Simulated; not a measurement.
# Na2MgAlF7: results and run times by method

The system is a periodic cell of composition Na2MgAlF7. A run at the HSE06 level (22 atoms, 2×2×2 k mesh) finished in 2.5 min, on 6 threads of an Intel Xeon Platinum 8488C (Sapphire Rapids). Every run below took under five minutes.

Cell: 22 atoms, edges of 7.112 Å, angles of 120.8°, 90.9° and 118.2°, 11.64 Å³ per atom. Single points with forces, stress, DOS, Bader charges, populations and fields on a grid, computed with an electronic-structure code. Settings: no spin polarisation. Hardware for each run: 6 threads of an Intel Xeon Platinum 8488C (Sapphire Rapids).
- r²SCAN (plane waves to 500 eV with PAW (an earlier set); 4×4×4 mesh; also bands on a path): 78 s; gap 7.82 eV, pressure 0.0 GPa, largest force 0.004 eV/Å
- HSE06 (plane waves to 420 eV with PAW (an earlier set); 2×2×2 mesh; also bands on a path): 2.5 min; gap 9.21 eV, pressure 1.0 GPa, largest force 0.056 eV/Å
- PBE0 (plane waves to 420 eV with PAW (an earlier set); 2×2×2 mesh): 66 s; gap 9.99 eV, pressure 1.0 GPa, largest force 0.059 eV/Å

No ratio to r²SCAN is drawn for HSE06 or PBE0, since the runs differ in settings.

Starting cell: 22 atoms, edges of 7.109 Å, angles of 120.5°, 91° and 118.4°, 11.64 Å³ per atom. Relaxation of cell and atoms, run with an electronic-structure code. Settings: plane waves to 500 eV with PAW (an earlier set); a 4×4×4 k mesh; no spin polarisation. r²SCAN took 89 s on 6 threads of an Intel Xeon Platinum 8488C (Sapphire Rapids). Result: relaxed volume 11.64 Å³/atom, gap 7.82 eV.

The HSE06 run was launched with `dft run input.yaml --threads 6 --pin off --max-ram 14336MiB --backend cpu --events-out ev --progress --plain --runs-dir out`.

Each time is the wall time of a single run on a host shared with other jobs, which makes it rough. The times of the program are those of a development build of December 2026. Gaps are read on the k mesh, which can miss the band edges. Results belong to these settings; their convergence is not shown here.
